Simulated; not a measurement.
# Zr32CoO64: results and run times by method

The system is a supercell of composition Zr32CoO64 with a charge of +1 per cell. A run at the HSE06 level (97 atoms, 1×1×1 k mesh) finished in 7.2 min, on 8 threads of an Intel Xeon at 2.5 GHz (Skylake/Cascade Lake), building on an earlier run. Every run below took under ten minutes.

Cell: 97 atoms, edges of 10.379, 10.483 and 10.758 Å, angles of 90°, 99.7° and 90°, 11.90 Å³ per atom. Single points with forces, computed with an electronic-structure code. Settings: no spin polarisation. Each run used 8 threads of an Intel Xeon at 2.5 GHz (Skylake/Cascade Lake).

| Method | Basis | k mesh | Gap (eV) | Largest force (eV/Å) | Wall time | Notes |
| --- | --- | --- | --- | --- | --- | --- |
| PBE | PAW (an earlier set), 420 eV | 2×2×2 shifted | 1.27 | 0.028 | 2.4 min | started from an earlier run; also populations and analysis of states |
| r²SCAN | PAW (an earlier set), 500 eV | 1×1×1 | 1.62 | 0.140 | 55 s |  |
| HSE06 | PAW (an earlier set), 420 eV | 1×1×1 | 3.00 | 0.297 | 7.2 min | started from an earlier run; also populations and analysis of states |

No ratio to PBE is drawn for r²SCAN or HSE06, since the runs differ in settings.

The HSE06 run was launched with `dft run input.yaml --threads 8 --pin off --max-ram 19783MiB --backend cpu --events-out ev --progress --plain --runs-dir out`.

Times are wall-clock times, each measured once on a host shared with other jobs, which makes it rough. The program was a development build of December 2026, and later builds may differ in speed. Gaps lie between the cell's highest filled and lowest empty level on the k mesh. The results hold for the settings shown, and need not be converged.
